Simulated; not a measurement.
# Ge4S4: results and run times by method

Ge4S4 has 8 atoms, and is taken here as neutral and with spin multiplicity 3, which need not be its ground state. A run at the PBE0-D4/def2-TZVP level (340 basis functions) took 1.9 min, on 4 threads of an Arm Neoverse V1. Every run below took under five minutes.

Neighbour distances: Ge–S 2.29 to 2.52 Å. Single points, run with an electronic-structure code. Settings: def2-TZVP (340 functions); unrestricted; no search from other starts. Each one ran with 4 threads of an Arm Neoverse V1.

| Method | Energy (hartree) | Wall time | Notes |
| --- | --- | --- | --- |
| PBE-D4 | −9899.16396 | 56 s | started from an earlier run |
| r²SCAN-D4 | −9900.90398 | 2.4 min | started from an earlier run |
| PBE0-D4 | −9899.46481 | 1.9 min |  |

No ratio to PBE-D4 is drawn for r²SCAN-D4 or PBE0-D4, because of different settings or a start from an earlier run.

The PBE0-D4 run was launched with `dft run in.yaml --threads 4 --pin off --events-out ev --progress --plain --max-ram 6963MiB`.

Each time is the wall time of a single run on a shared host, where other jobs can slow it. The program was a development build of December 2026, and later builds may differ in speed. The results hold for the settings shown, and need not be converged.
